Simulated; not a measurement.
What HF and r²SCAN cost for C4H11BSi

C4H11BSi (SMILES B[SiH2]C(C)=CC) has 17 atoms, and is taken here as neutral and with spin multiplicity 1. A run at the r²SCAN-D4/def2-SVP level (143 basis functions) took 1.7 s, on 4 threads of an Arm Neoverse V2. Every run below took under ten seconds.

Neighbour distances include: Si–C 1.90 Å, B–Si 1.96 Å, C–C 1.33 to 1.51 Å, Si–H 1.48 Å. Single points, computed with an electronic-structure code. Each run used 4 threads of an Arm Neoverse V2.

Method     Basis                     Energy (hartree)  Wall time  Notes
r²SCAN-D4  def2-SVP (143 functions)  −472.94005        1.7 s      no search from other starts
HF         STO-3G (45 functions)     −465.95277        0.16 s

No cost ratio is given, since the runs differ in settings.

The r²SCAN-D4/def2-SVP run was launched with:
    dft run input.yaml --threads 4 --pin off --max-ram 7830MiB --events-out events.jsonl --progress --plain --runs-dir runs

Times are wall-clock times, each measured once on a shared host, where other jobs can slow it. The times of the program are those of a development build of December 2026. Unless noted, its times include a search for a lower state from other starts. Results belong to these settings; their convergence is not shown here.
